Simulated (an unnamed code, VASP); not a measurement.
# MgBe2S2: results and run times by method

The system is a crystal of composition MgBe2S2. A run at the HSE06 level (5 atoms, 4×4×2 k mesh) took 4.5 min in VASP, with 1 MPI rank on an Intel Xeon Platinum 8488C (Sapphire Rapids).

Starting cell: 5 atoms, space group P-3m1, edges of 3.417, 3.417 and 5.884 Å, angles of 90°, 90° and 60°, 11.90 Å³ per atom. Relaxation of cell and atoms, run with the unnamed code. Further output: DOS, Bader charges, populations and fields on a grid. Settings: plane waves to 500 eV with PAW; an 8×8×4 k mesh; no spin polarisation; started from an earlier run; r²SCAN. Result: relaxed volume 20.69 Å³/atom, no gap.

Another cell: 5 atoms, space group P-3m1, edges of 3.451, 3.451 and 5.941 Å, angles of 90°, 90° and 60°, 12.25 Å³ per atom. Single point with forces, stress and fields on a grid, run with VASP 6.6.1. Settings: plane waves to 520 eV with PAW (Be, Mg, S); a 4×4×2 k mesh; no spin polarisation. HSE06 took 4.5 min with 1 MPI rank on an Intel Xeon Platinum 8488C (Sapphire Rapids). Result: no gap, pressure 16.4 GPa, largest force 0.190 eV/Å.

The time of HSE06 includes a first step with PBE, which took 9.0 s. A busy host probably lengthened the run of HSE06.

Each step of the HSE06 run was launched with `mpirun -np 1 vasp_std > vasp.out`.

Times are wall-clock times, each measured once on a shared host, where other jobs can slow it. The 4×4×2 mesh is coarse, and a denser one would cost more. The results hold for the settings shown, and need not be converged.
